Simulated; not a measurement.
# Timings for Ti2NiAl3: PBE and r²SCAN

The system is a crystal of composition Ti2NiAl3. A run at the r²SCAN level (12 atoms, 12×12×6 k mesh) finished in 6.5 min, on 1 thread of an Intel Xeon 6975P-C (Granite Rapids). Every run below took under ten minutes.

Cell: 12 atoms, space group P6_3/mmc, edges of 5.148, 5.148 and 7.846 Å, angles of 90°, 90° and 120°, 15.00 Å³ per atom. Single points with forces, stress, bands on a path, DOS, populations and fields on a grid, run with an electronic-structure code. Settings: a 12×12×6 k mesh; spin-polarised. Each one ran with 1 thread of an Intel Xeon 6975P-C (Granite Rapids).

| Method | Basis | Gap (eV) | Pressure (GPa) | Largest force (eV/Å) | Net moment (μB) | Wall time | Notes |
| --- | --- | --- | --- | --- | --- | --- | --- |
| PBE | PAW, 420 eV | none | 0.0 | 0.003 | 3.11 | 2.7 min | started from an earlier run |
| r²SCAN | PAW, 500 eV | none | −1.6 | 0.146 | 5.14 | 6.5 min |  |

No ratio is drawn from the two times, since the runs differ in settings.

The r²SCAN run was launched with `dft run input.yaml --threads 1 --pin off --max-ram 2560MiB --backend cpu --events-out ev --progress --plain --runs-dir out`.

Times are wall-clock times, each measured once on a shared host, where other jobs can slow it. The program was a development build of December 2026, and later builds may differ in speed. With spin, its times can include a search for a lower state. Some runs may not have reached the lowest state. Results belong to these settings; their convergence is not shown here.
